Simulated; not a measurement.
# The cost of calculations on BN2H5

BN2H5 (SMILES B=N.N) has 8 atoms, and is taken here as neutral and with spin multiplicity 1. A run at the r²SCAN-D4/def2-SVP level (67 basis functions) finished in 1.1 s, on 1 thread of an Arm Neoverse V2. Every run below took under ten seconds.

Neighbour distances: B–N 1.24 Å, N–H 0.99 to 1.01 Å, B–H 1.14 Å. No bond of normal length joins BNH2 and NH3, which come within 2.68 Å. Single points, computed with an electronic-structure code. Each run used 1 thread of an Arm Neoverse V2.
- r²SCAN-D4 (def2-SVP, 67 functions; no search from other starts): 1.1 s; energy −137.16151 hartree
- HF (STO-3G, 20 functions): 0.08 s; energy −134.70698 hartree

No ratio is drawn from the two times, since the runs differ in settings.

The r²SCAN-D4/def2-SVP run was launched with `dft run input.yaml --threads 1 --pin off --max-ram 2610MiB --events-out events.jsonl --progress --plain --runs-dir runs`.

Each time is the wall time of a single run on a host shared with other jobs, which makes it rough. The program was a development build of December 2026, and later builds may differ in speed. Unless noted, its times include a search for a lower state from other starts. Results belong to these settings; their convergence is not shown here.
